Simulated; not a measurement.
# C5H7FS at 2 levels of theory: results, times and hardware

C5H7FS (SMILES FCC1CC(=S)C1) has 14 atoms, and is taken here as neutral and with spin multiplicity 1. A run at the r²SCAN-D4/def2-SVP level (137 basis functions) needed 2.0 s, on 4 threads of an Arm Neoverse V1. Every run below took under ten seconds.

Neighbour distances: C–S 1.61 Å, C–F 1.37 Å, C–C 1.50 to 1.54 Å, C–H 1.09 to 1.10 Å. Single points, run with an electronic-structure code. Each one ran with 4 threads of an Arm Neoverse V1.
- r²SCAN-D4 (def2-SVP, 137 functions; no search from other starts): 2.0 s; energy −692.19716 hartree
- HF (STO-3G, 46 functions): 0.20 s; energy −682.26285 hartree

No ratio is drawn from the two times, since the runs differ in settings.

The r²SCAN-D4/def2-SVP run was launched with `dft run input.yaml --threads 4 --pin off --max-ram 7830MiB --events-out events.jsonl --progress --plain --runs-dir runs`.

Each time is the wall time of a single run on a host shared with other jobs, which makes it rough. The program was a development build of December 2026, and later builds may differ in speed. Unless noted, its times include a search for a lower state from other starts. The results hold for the settings shown, and need not be converged.
